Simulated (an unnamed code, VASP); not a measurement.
# Tl3InN4 at 2 levels of theory: results, times and hardware

The system is a crystal of composition Tl3InN4. A relaxation of cell and atoms at the r²SCAN level (8 atoms, 6×6×2 k mesh) finished in 2.1 min in the unnamed code, on 2 threads of an Intel Xeon at 2.5 GHz (Skylake/Cascade Lake).

Starting cell: 8 atoms, space group P3m1, edges of 3.447, 3.447 and 11.311 Å, angles of 90°, 90° and 120°, 14.55 Å³ per atom. Relaxation of cell and atoms, computed with the unnamed code. Settings: plane waves to 500 eV with PAW; a 6×6×2 k mesh; no spin polarisation. r²SCAN took 2.1 min on 2 threads of an Intel Xeon at 2.5 GHz (Skylake/Cascade Lake). Result: relaxed volume 17.08 Å³/atom, no gap.

Another cell: 8 atoms, space group P3m1, edges of 3.637, 3.637 and 11.810 Å, angles of 90°, 90° and 120°, 16.91 Å³ per atom. Single point with forces and stress, computed with VASP 6.6.1. Settings: plane waves to 600 eV with PAW (In_d, N, Tl_d); a 12×12×4 k mesh; no spin polarisation; PBEsol with 1 MPI rank on an AMD EPYC (Zen 5). Result: no gap, pressure 0.0 GPa, largest force 0.011 eV/Å.

The r²SCAN run was launched with `dft run input.yaml --threads 2 --pin off --max-ram 5120MiB --backend cpu --events-out ev --progress --plain --runs-dir out`.

Each time is the wall time of a single run on a shared host, where other jobs can slow it. The unnamed code was a development build of December 2026, and later builds may differ in speed. The results hold for the settings shown, and need not be converged.
